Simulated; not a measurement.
What PBE and B2PLYP cost for C6H5NO2

C6H5NO2 (SMILES O=C(O)c1cccnc1) has 14 atoms, and is taken here as neutral and with spin multiplicity 1. A run at the B2PLYP/def2-TZVPP level finished in 36 s, on 4 threads of an AMD EPYC (Zen 3).

Neighbour distances include: C–O 1.20 to 1.34 Å, C–N 1.32 to 1.33 Å, C–C 1.38 to 1.48 Å, O–H 0.97 Å. Single points, run with an electronic-structure code. Settings: def2-TZVPP. Each one ran with 4 threads of an AMD EPYC (Zen 3).

Method     Energy (hartree)  Wall time  Notes
LDA        −433.42698        6.0 s
PBE-D4     −436.54351        7.5 s
r²SCAN-D4  −436.80792        15 s
B3LYP-D4   −437.06131        13 s
PBE0-D4    −436.55259        13 s
ωB97M-V    −436.89739        32 s
B2PLYP     −436.70162        36 s       9 frozen orbitals

At the same numerical settings on the same kind of machine, r²SCAN-D4 took about 1.9 times as long as PBE-D4, ωB97M-V about 4.3 times and B2PLYP about 4.8 times.

The B2PLYP run was launched with:
    dft run input.yaml --threads 4 --pin off --max-ram 10240MiB --backend cpu --events-out ev --progress --plain --runs-dir out

Each time is the wall time of a single run on a shared host, where other jobs can slow it. The times of the program are those of a development build of December 2026. Unless noted, its times include a search for a lower state from other starts. Results belong to these settings; their convergence is not shown here.
